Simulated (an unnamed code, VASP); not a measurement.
The cost of calculations on PtS2

The system is a sheet of composition PtS2.

Cell: 3 atoms, edges of 3.517, 3.517 and 18.451 Å, angles of 90°, 90° and 120°. Single points, run with the unnamed code. Settings: no spin polarisation.

Method  Basis                         k mesh   Gap (eV)  Largest force (eV/Å)  Wall time  Hardware                                                 Notes
PBEsol  PAW (an earlier set), 420 eV  12×12×1  1.81      0.030                 5.9 s      4 threads, Intel Xeon at 2.5 GHz (Skylake/Cascade Lake)  also forces and fields on a grid
r²SCAN  PAW (an earlier set), 500 eV  12×12×1  2.09      0.360                 12 s       4 threads, Intel Xeon at 2.5 GHz (Skylake/Cascade Lake)  also forces and fields on a grid
HSE06   PAW (an earlier set), 420 eV  6×6×1    2.99      –                     25 s       4 threads, Intel Xeon Platinum 8488C (Sapphire Rapids)
PBE0    PAW (an earlier set), 420 eV  6×6×1    3.68      –                     42 s       4 threads, Intel Xeon at 2.5 GHz (Skylake/Cascade Lake)

No ratio to PBEsol is drawn for r²SCAN, HSE06 or PBE0, since the runs differ in hardware or settings.

Another structure of this composition: 3 atoms, edges of 3.543, 3.543 and 11.288 Å, angles of 90°, 90° and 60°. Single point, run with VASP 6.6.1. Settings: plane waves to 300 eV with PAW (Pt_GW, S_GW); a 12×12×1 k mesh; no spin polarisation; G₀W₀@PBE (128 bands; screening to 80 eV; PRECFOCK = Fast). Result: gap 2.60 eV.

The 2.60 eV of G₀W₀@PBE is a quasiparticle gap; its starting point has 1.76 eV.

Another structure of this composition: 3 atoms, edges of 3.543, 3.543 and 22.288 Å, angles of 90°, 90° and 60°. Single point, run with VASP 6.6.1. Settings: plane waves to 260 eV with PAW (Pt_GW, S_GW); a 10×10×1 k mesh; no spin polarisation; G₀W₀+BSE@PBE (131 bands; screening to 80 eV; BSE over 4 filled and 6 empty bands; PRECFOCK = Fast in GW). Result: gap 3.01 eV, lowest direct exciton 2.30 eV.

The 3.01 eV of G₀W₀+BSE@PBE is a quasiparticle gap; its starting point has 1.92 eV. The exciton of G₀W₀+BSE@PBE is to be compared with that run's direct quasiparticle gap of 3.08 eV.

Another structure of this composition, at the start: 3 atoms, edges of 3.560, 3.560 and 16.460 Å, angles of 90°, 90° and 120°. Relaxations of the atoms and part of the cell, run with the unnamed code. Settings: a 12×12×1 k mesh; no spin polarisation.

Method  Basis                         Gap (eV)  Wall time  Hardware                    Notes
PBE-D4  PAW (an earlier set), 420 eV  1.82      25 s       2 threads, Arm Neoverse V2  also fields on a grid
r²SCAN  PAW (an earlier set), 500 eV  2.06      33 s       4 threads, Arm Neoverse V2

No cost ratio is given, since the runs differ in hardware and settings.

Each step of the G₀W₀+BSE@PBE run was launched with:
    mpirun -np 4 vasp_std > vasp.out

Each time is the wall time of a single run on a shared host, where other jobs can slow it. The times of the unnamed code are those of a development build of December 2026. Gaps are read on the k mesh, which can miss the band edges. The results hold for the settings shown, and need not be converged.
